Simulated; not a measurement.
Timings for Ti2BiO3: PBE and r²SCAN

The system is a crystal of composition Ti2BiO3. A run at the r²SCAN level (6 atoms, 8×8×4 k mesh) finished in 15 s, on 1 thread of an Intel Xeon 6975P-C (Granite Rapids). Every run below took under five minutes.

Cell: 6 atoms, space group P-4m2, edges of 3.581, 3.581 and 7.277 Å, angles of 90°, 15.55 Å³ per atom. Single points with forces and stress, run with an electronic-structure code. Settings: an 8×8×4 k mesh; no spin polarisation. Each one ran with 1 thread of an Intel Xeon 6975P-C (Granite Rapids).

Method  Basis        Gap (eV)  Pressure (GPa)  Largest force (eV/Å)  Wall time  Notes
PBE     PAW, 420 eV  none      0.0             0.001                 62 s       also bands on a path, DOS, Bader charges, populations and fields on a grid
r²SCAN  PAW, 500 eV  none      −2.9            0.253                 15 s

No cost ratio is given, since the runs differ in settings.

The r²SCAN run was launched with:
    dft run input.yaml --threads 1 --pin off --max-ram 2560MiB --backend cpu --events-out ev --progress --plain --runs-dir out

Times are wall-clock times, each measured once on a shared host, where other jobs can slow it. The times of the program are those of a development build of December 2026. Results belong to these settings; their convergence is not shown here.
